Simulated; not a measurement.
# Timings for CH6BGa: BLYP, CCSD(T) and more

CH6BGa (SMILES C[BH][GaH2]) has 9 atoms, and is taken here as neutral and with spin multiplicity 1. A run at the CCSD(T)/def2-QZVPP level (383 basis functions) finished in 19 s, on one NVIDIA H100 GPU and 2 threads of an AMD EPYC 7R13 (Zen 3). Every run below took under a minute.

Neighbour distances include: Ga–B 2.08 Å, B–C 1.56 Å, Ga–H 1.58 Å, C–H 1.09 to 1.10 Å. Single points, run with an electronic-structure code.

| Method | Basis | Energy (hartree) | Correlation energy (hartree) | HOMO–LUMO gap (eV) | Dipole (D) | Wall time | Hardware | Notes |
| --- | --- | --- | --- | --- | --- | --- | --- | --- |
| BLYP-D4 | def2-TZVPP (194 functions) | −1991.42896 | – | 3.50 | – | 2.2 s | 2 threads, AMD EPYC 7R13 (Zen 3) |  |
| revPBE-D4 | def2-TZVPP (194 functions) | −1991.24936 | – | 3.50 | – | 2.2 s | 2 threads, AMD EPYC 7R13 (Zen 3) |  |
| B97M-V | def2-TZVPP (194 functions) | −1991.04227 | – | 4.01 | – | 7.5 s | 2 threads, AMD EPYC 7R13 (Zen 3) |  |
| r²SCAN-D4 | def2-TZVPP (194 functions) | −1991.33700 | – | 4.02 | 1.42 | 4.0 s | 2 threads, AMD EPYC 7R13 (Zen 3) | also forces |
| BHLYP-D4 | def2-TZVPP (194 functions) | −1991.33551 | – | 7.44 | – | 2.6 s | 2 threads, AMD EPYC 7R13 (Zen 3) |  |
| HSE06-D4 | def2-TZVPP (194 functions) | −1991.04677 | – | 4.76 | – | 2.7 s | 2 threads, AMD EPYC 7R13 (Zen 3) |  |
| PBE0-D4 | def2-TZVPP (194 functions) | −1991.05285 | – | 5.54 | – | 2.2 s | 2 threads, AMD EPYC 7R13 (Zen 3) |  |
| PBE-QIDH | def2-TZVPP (194 functions) | −1990.70024 | – | – | – | 4.7 s | 2 threads, AMD EPYC 7R13 (Zen 3) | 11 frozen orbitals |
| RPA@PBE | def2-TZVPP (194 functions) | −1990.11360 | −0.88930 | – | – | 3.7 s | 2 threads, AMD EPYC 7R13 (Zen 3) | 11 frozen orbitals |
| CCSD(T) | def2-TZVPP (194 functions) | −1989.84089 | −0.56733 | – | – | 3.2 s | 1 × NVIDIA H100 + 2 threads, AMD EPYC 7R13 (Zen 3) | 11 frozen orbitals |
| CCSD(T) | def2-QZVPP (383 functions) | −1990.13036 | −0.81307 | – | – | 19 s | 1 × NVIDIA H100 + 2 threads, AMD EPYC 7R13 (Zen 3) | 11 frozen orbitals |

At the same numerical settings on the same kind of machine, PBE-QIDH/def2-TZVPP took about 1.8 times as long as BHLYP-D4/def2-TZVPP, and RPA@PBE/def2-TZVPP about 1.4 times. No ratio to BHLYP-D4/def2-TZVPP is drawn for CCSD(T)/def2-TZVPP or CCSD(T)/def2-QZVPP, since the runs differ in hardware or settings.

The CCSD(T)/def2-QZVPP run was launched with `dft run in.yaml --threads 2 --pin off --events-out ev --progress --plain --max-ram 22528MiB --backend cuda --devices 0, --max-vram 18GiB`.

Times are wall-clock times, each measured once on a host shared with other jobs, which makes it rough. Other jobs may have used the GPU too. The times of the program are those of a development build of December 2026. Unless noted, its times include a search for a lower state from other starts. The results hold for the settings shown, and need not be converged.
